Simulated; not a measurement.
The cost of calculations on CMgNSi

CMgNSi (SMILES N#C[Si][Mg]) has 4 atoms, and is taken here as neutral and with spin multiplicity 2. A run at the CCSD(T)/def2-SVP level (64 basis functions) finished in 25 s, on 1 thread of an Intel Xeon at 2.5 GHz (Skylake/Cascade Lake). Every run below took under five minutes.

Neighbour distances: Mg–Si 2.63 Å, Si–C 1.89 Å, C–N 1.17 Å. Single points, run with an electronic-structure code. Settings: unrestricted. Each one ran with 1 thread of an Intel Xeon at 2.5 GHz (Skylake/Cascade Lake).

Method   Basis                       Energy (hartree)  Correlation energy (hartree)  Dipole (D)  Wall time  Notes
PBE0     def2-TZVPD (152 functions)  −582.06123        –                             5.87        31 s       also forces
MP2      def2-TZVPP (136 functions)  −581.42971        −0.57263                      –           67 s       8 frozen orbitals
CCSD(T)  def2-SVP (64 functions)     −580.97568        −0.40040                      –           25 s       8 frozen orbitals

No ratio to PBE0/def2-TZVPD is drawn for MP2/def2-TZVPP or CCSD(T)/def2-SVP, since the runs differ in settings. ⟨S²⟩ of the unrestricted determinant reaches 1.72, against 0.75 for a pure spin state. The T1 diagnostic reaches 0.056, so coupled cluster is less dependable here than usual.

The CCSD(T)/def2-SVP run was launched with:
    dft run input.yaml --threads 1 --pin off --max-ram 2610MiB --events-out events.jsonl --progress --plain --runs-dir runs

Each time is the wall time of a single run on a host shared with other jobs, which makes it rough. The times of the program are those of a development build of December 2026. Unless noted, its times include a search for a lower state from other starts. Results belong to these settings; their convergence is not shown here.
